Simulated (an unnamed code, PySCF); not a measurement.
C6H9N: results and run times by method

C6H9N (SMILES N#CC1CCCC1) has 16 atoms, and is taken here as neutral and with spin multiplicity 1. A run at the CCSD(T)/def2-TZVPP level (343 basis functions) finished in 19 s in the unnamed code, on one NVIDIA H100 GPU and 2 threads of an AMD EPYC 7R13 (Zen 3).

Neighbour distances: C–N 1.15 Å, C–C 1.46 to 1.55 Å, C–H 1.09 Å. Single points, run with the unnamed code. Each run used one NVIDIA H100 GPU and 2 threads of an AMD EPYC 7R13 (Zen 3).

Method             Basis                       Energy (hartree)  Correlation energy (hartree)  HOMO–LUMO gap (eV)  Wall time  Notes
LDA                def2-TZVPP (343 functions)  −286.26637        –                             7.03                14 s
BLYP-D4            def2-TZVPP (343 functions)  −288.79500        –                             7.11                13 s
B97M-V             def2-TZVPP (343 functions)  −288.90531        –                             7.69                17 s
r²SCAN-D3(BJ)-ATM  def2-TZVP (271 functions)   −288.72834        –                             –                   19 s       no search from other starts
HSE06-D4           def2-TZVPP (343 functions)  −288.54742        –                             8.64                13 s
PBE0-D4            def2-TZVPP (343 functions)  −288.56533        –                             9.42                15 s
r²SCAN0-D4         def2-TZVPP (343 functions)  −288.70351        –                             9.91                14 s
PBE-QIDH           def2-TZVPP (343 functions)  −288.51534        –                             –                   14 s       7 frozen orbitals
MP2                def2-QZVPP (669 functions)  −288.27355        −1.26054                      –                   16 s       7 frozen orbitals
RPA@PBE            def2-TZVPP (343 functions)  −288.85441        −1.91703                      –                   23 s       7 frozen orbitals
CCSD(T)            def2-TZVPP (343 functions)  −288.28659        −1.28583                      –                   19 s       7 frozen orbitals

No ratio to LDA/def2-TZVPP is drawn for the higher levels, because of different settings or a GPU on a shared host. A busy host probably lengthened several of these runs.

Another geometry was used too. Neighbour distances: C–N 1.15 Å, C–C 1.46 to 1.56 Å, C–H 1.09 Å. NMR calculations, run with PySCF 2.14.0 (with in-house routines). Settings: pcSseg-2 (378 functions); density fitting. Each run used 1 thread of an Arm Neoverse V1.

Method   Mean C shielding (ppm)  Mean H shielding (ppm)  HOMO–LUMO gap (eV)
KT3      135.1                   29.63                   6.86
ωB97X-D  136.8                   29.75                   12.65

At the same numerical settings on the same kind of machine, ωB97X-D took about as long as KT3.

The CCSD(T)/def2-TZVPP run was launched with:
    dft run in.yaml --threads 2 --pin off --events-out ev --progress --plain --max-ram 32768MiB --backend cuda --devices 0, --max-vram 18GiB

Each time is the wall time of a single run on a host shared with other jobs, which makes it rough. Other jobs may have used the GPU too. The unnamed code was a development build of December 2026, and later builds may differ in speed. Unless noted, its times include a search for a lower state from other starts. The results hold for the settings shown, and need not be converged.
